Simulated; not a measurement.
# Timings for ReF6: PBE and r²SCAN

The system is a periodic cell of composition ReF6. A relaxation of cell and atoms at the r²SCAN level (7 atoms, 8×8×8 k mesh) needed 9.1 min, on 1 thread of an Arm Neoverse V2. Every run below took under ten minutes.

Starting cell: 7 atoms, edges of 5.737 Å, angles of 109.4°, 109.4° and 109.7°, 20.76 Å³ per atom. Relaxations of cell and atoms, run with an electronic-structure code. Further output: populations. Settings: an 8×8×8 k mesh; spin-polarised.

| Method | Basis | Relaxed volume (Å³/atom) | Gap (eV) | Net moment (μB) | Wall time | Hardware |
| --- | --- | --- | --- | --- | --- | --- |
| PBE | PAW, 420 eV | 21.55 | none | 1.00 | 4.4 min | 1 thread, Arm Neoverse V1 |
| r²SCAN | PAW, 500 eV | 19.62 | 0.37 | 1.00 | 9.1 min | 1 thread, Arm Neoverse V2 |

No ratio is drawn from the two times, since the runs differ in hardware and settings.

The r²SCAN run was launched with `dft run input.yaml --threads 1 --pin off --max-ram 2560MiB --backend cpu --events-out ev --progress --plain --runs-dir out`.

Each time is the wall time of a single run on a shared host, where other jobs can slow it. The program was a development build of December 2026, and later builds may differ in speed. With spin, its times can include a search for a lower state. Gaps are read on the k mesh, which can miss the band edges. Some runs may not have reached the lowest state. Results belong to these settings; their convergence is not shown here.
